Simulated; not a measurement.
# How long does r²SCAN take for KAgBi2As3?

The system is a crystal of composition KAgBi2As3. A run at the r²SCAN level (7 atoms, 12×12×4 k mesh) needed 2.0 min, on 1 thread of an Arm Neoverse V2.

Cell: 7 atoms, space group P-6m2, edges of 4.301, 4.301 and 12.768 Å, angles of 90°, 90° and 120°, 29.22 Å³ per atom. Single points with forces and stress, run with an electronic-structure code. Settings: no spin polarisation. Each one ran with 1 thread of an Arm Neoverse V2.
- PBE (plane waves to 420 eV with PAW; 6×6×2 mesh): 15 s; no gap, pressure 0.0 GPa, largest force 0.067 eV/Å
- r²SCAN (plane waves to 500 eV with PAW; 12×12×4 mesh): 2.0 min; no gap, pressure −1.2 GPa, largest force 0.179 eV/Å

No cost ratio is given, since the runs differ in settings.

The r²SCAN run was launched with `dft run input.yaml --threads 1 --pin off --max-ram 2560MiB --backend cpu --events-out ev --progress --plain --runs-dir out`.

Each time is the wall time of a single run on a shared host, where other jobs can slow it. The program was a development build of December 2026, and later builds may differ in speed. Results belong to these settings; their convergence is not shown here.
